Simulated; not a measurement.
# Sc3Ti4O: results and run times by method

The system is a crystal of composition Sc3Ti4O. A run at the r²SCAN level (8 atoms, 12×12×2 k mesh) finished in 47 s, on 1 thread of an Intel Xeon Platinum 8488C (Sapphire Rapids). Every run below took under a minute.

Cell: 8 atoms, space group P3m1, edges of 3.081, 3.081 and 17.140 Å, angles of 90°, 90° and 120°, 17.61 Å³ per atom. Single points with forces and stress, computed with an electronic-structure code. Settings: a 12×12×2 k mesh; no spin polarisation. Each run used 1 thread of an Intel Xeon Platinum 8488C (Sapphire Rapids).
- PBE (plane waves to 420 eV with PAW): 17 s; no gap, pressure 0.1 GPa, largest force 0.029 eV/Å
- r²SCAN (plane waves to 500 eV with PAW): 47 s; no gap, pressure −0.6 GPa, largest force 0.081 eV/Å

No ratio is drawn from the two times, since the runs differ in settings.

The r²SCAN run was launched with `dft run input.yaml --threads 1 --pin off --max-ram 2560MiB --backend cpu --events-out ev --progress --plain --runs-dir out`.

Times are wall-clock times, each measured once on a shared host, where other jobs can slow it. The program was a development build of December 2026, and later builds may differ in speed. Results belong to these settings; their convergence is not shown here.
